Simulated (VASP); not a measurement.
# What PBEsol and r²SCAN cost for PdAu4

The system is a crystal of composition PdAu4. A run at the r²SCAN level (5 atoms, 5×5×5 k mesh) took 3.5 min in VASP, with 1 MPI rank on an Intel Xeon Platinum 8175M (Skylake). Every run below took under five minutes.

Cell: 5 atoms, space group Im-3m, edges of 4.874 Å, angles of 109.5°, 17.83 Å³ per atom. Single points, computed with VASP 6.6.1. Settings: plane waves to 520 eV with PAW (Au, Pd); a 5×5×5 k mesh; no spin polarisation.

| Method | Gap (eV) | Pressure (GPa) | Wall time | Hardware |
| --- | --- | --- | --- | --- |
| PBEsol | none | 25.6 | 33 s | 1 MPI rank, Intel Xeon Platinum 8559C (Emerald Rapids) |
| r²SCAN | none | 31.3 | 3.5 min | 1 MPI rank, Intel Xeon Platinum 8175M (Skylake) |

No cost ratio is given, since the runs differ in hardware and settings. The time of r²SCAN includes a first step with PBE, which took 48 s.

Each step of the r²SCAN run was launched with `mpirun -np 1 vasp_std > vasp.out`.

Each time is the wall time of a single run on a host shared with other jobs, which makes it rough. Results belong to these settings; their convergence is not shown here.
